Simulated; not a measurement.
# What HF and r²SCAN cost for CHF2SeSi

CHF2SeSi (SMILES FC=[Si](F)[Se]) has 6 atoms, and is taken here as neutral and with spin multiplicity 2. A run at the r²SCAN-D4/def2-SVP level (97 basis functions) finished in 3.3 s, on 2 threads of an Intel Xeon Platinum 8259CL (Cascade Lake). Every run below took under ten seconds.

Neighbour distances include: Si–Se 2.10 Å, Si–F 1.61 Å, Si–C 1.82 Å, C–F 1.33 Å. Single points, run with an electronic-structure code. Settings: unrestricted. Each run used 2 threads of an Intel Xeon Platinum 8259CL (Cascade Lake).

| Method | Basis | Energy (hartree) | Wall time | Notes |
| --- | --- | --- | --- | --- |
| r²SCAN-D4 | def2-SVP (97 functions) | −2928.75283 | 3.3 s | no search from other starts |
| HF | STO-3G (43 functions) | −2893.19221 | 1.1 s |  |

No ratio is drawn from the two times, since the runs differ in settings. ⟨S²⟩ of the unrestricted determinant reaches 0.96, against 0.75 for a pure spin state.

The r²SCAN-D4/def2-SVP run was launched with `dft run input.yaml --threads 2 --pin off --max-ram 4350MiB --events-out events.jsonl --progress --plain --runs-dir runs`.

Times are wall-clock times, each measured once on a shared host, where other jobs can slow it. The times of the program are those of a development build of December 2026. Unless noted, its times include a search for a lower state from other starts. Results belong to these settings; their convergence is not shown here.
